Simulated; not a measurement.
# How long does r²SCAN take for Pb5Te2Se3?

The system is a crystal of composition Pb5Te2Se3. A run at the r²SCAN level (10 atoms, 12×12×12 k mesh) needed 25 min, on 4 threads of an Intel Xeon at 2.5 GHz (Skylake/Cascade Lake).

Cell: 10 atoms, space group I4/mmm, edges of 16.220 Å, angles of 164°, 164° and 22.7°, 32.32 Å³ per atom. Single points with forces and stress, run with an electronic-structure code. Settings: no spin polarisation.
- PBE (plane waves to 420 eV with PAW; 6×6×6 mesh): 12 s on 4 threads of an Intel Xeon Platinum 8375C (Ice Lake); gap 0.38 eV, pressure 0.0 GPa, largest force 0.008 eV/Å
- r²SCAN (plane waves to 500 eV with PAW; 12×12×12 mesh; also bands on a path, DOS, Bader charges, populations and fields on a grid): 25 min on 4 threads of an Intel Xeon at 2.5 GHz (Skylake/Cascade Lake); gap 0.62 eV, pressure −0.8 GPa, largest force 0.034 eV/Å

No cost ratio is given, since the runs differ in hardware and settings.

The r²SCAN run was launched with `dft run input.yaml --threads 4 --pin off --max-ram 8192MiB --backend cpu --events-out ev --progress --plain --runs-dir out`.

Times are wall-clock times, each measured once on a host shared with other jobs, which makes it rough. The program was a development build of December 2026, and later builds may differ in speed. Gaps are read on the k mesh, which can miss the band edges. Results belong to these settings; their convergence is not shown here.
